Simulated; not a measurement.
# How long does HSE06 take for ZnGa47O71?

The system is a supercell of composition ZnGa47O71 with a charge of +2 per cell. A run at the HSE06 level (119 atoms, 1×1×1 shifted k mesh) took 1.9 min, on one NVIDIA GB200 GPU and 8 threads of an Arm Neoverse V2. Every run below took under five minutes.

Cell: 119 atoms, edges of 12.277, 9.142 and 11.621 Å, angles of 90°, 103.7° and 90°, 10.65 Å³ per atom. Single point with forces, populations and analysis of states, computed with an electronic-structure code. Settings: plane waves to 420 eV with PAW; a 1×1×1 shifted k mesh; spin-polarised; symmetry off. HSE06 took 1.9 min on one NVIDIA GB200 GPU and 8 threads of an Arm Neoverse V2. Result: gap 0.36 eV, largest force 0.544 eV/Å, net moment 1.00 μB.

At one k point in this cell, the results of HSE06 may be off. The forces show that the atoms are well away from equilibrium.

Starting cell: 119 atoms, edges of 12.277, 9.142 and 11.621 Å, angles of 90°, 103.7° and 90°, 10.65 Å³ per atom. Its atoms' positions may differ from those above. Relaxation of the atoms, run with an electronic-structure code. Further output: populations. Settings: plane waves to 420 eV with PAW; a 1×1×1 shifted k mesh; spin-polarised; symmetry off. PBEsol took 14 s on one NVIDIA GB200 GPU and 8 threads of an Arm Neoverse V2. Result: gap 0.08 eV, net moment 0.98 μB.

The HSE06 run was launched with `dft run in.yaml --threads 8 --pin off --max-ram 118750MiB --runs-dir r --events-out ev --progress --plain --backend cuda --devices 0, --max-vram 170GiB`.

Times are wall-clock times, each measured once on a host shared with other jobs, which makes it rough. Other jobs may have used the GPU too. The times of the program are those of a development build of December 2026. With spin, its times can include a search for a lower state. Gaps lie between the cell's highest filled and lowest empty level on the k mesh. Results belong to these settings; their convergence is not shown here.
